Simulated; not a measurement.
# What PBE and r²SCAN cost for CaH2O7I2

The system is a periodic cell of composition CaH2O7I2. A run at the r²SCAN level (48 atoms, 3×2×3 k mesh) finished in 2.2 min, on 4 threads of an Arm Neoverse V1. Every run below took under ten minutes.

Starting cell: 48 atoms, space group P2_1/c, edges of 8.505, 10.022 and 7.505 Å, angles of 90°, 95.3° and 90°, 13.27 Å³ per atom. Relaxation of the atoms, computed with an electronic-structure code. Further output: populations and field gradients. Settings: plane waves to 420 eV with PAW; a 3×2×3 k mesh; no spin polarisation. PBE took 5.3 min on 4 threads of an Arm Neoverse V1. Result: gap 3.64 eV.

Cell: 48 atoms, space group P2_1/c, edges of 8.505, 10.022 and 7.505 Å, angles of 90°, 95.3° and 90°, 13.27 Å³ per atom. Single point with forces, stress, populations, fields on a grid and field gradients, computed with an electronic-structure code. Settings: plane waves to 500 eV with PAW; a 3×2×3 k mesh; no spin polarisation. r²SCAN took 2.2 min on 4 threads of an Arm Neoverse V1. Result: gap 4.03 eV, pressure −2.8 GPa, largest force 0.913 eV/Å.

The forces show that the atoms are well away from equilibrium.

The r²SCAN run was launched with `dft run input.yaml --threads 4 --pin off --max-ram 8192MiB --backend cpu --events-out ev --progress --plain --runs-dir out`.

Each time is the wall time of a single run on a shared host, where other jobs can slow it. The program was a development build of December 2026, and later builds may differ in speed. Gaps are read on the k mesh, which can miss the band edges. The results hold for the settings shown, and need not be converged.
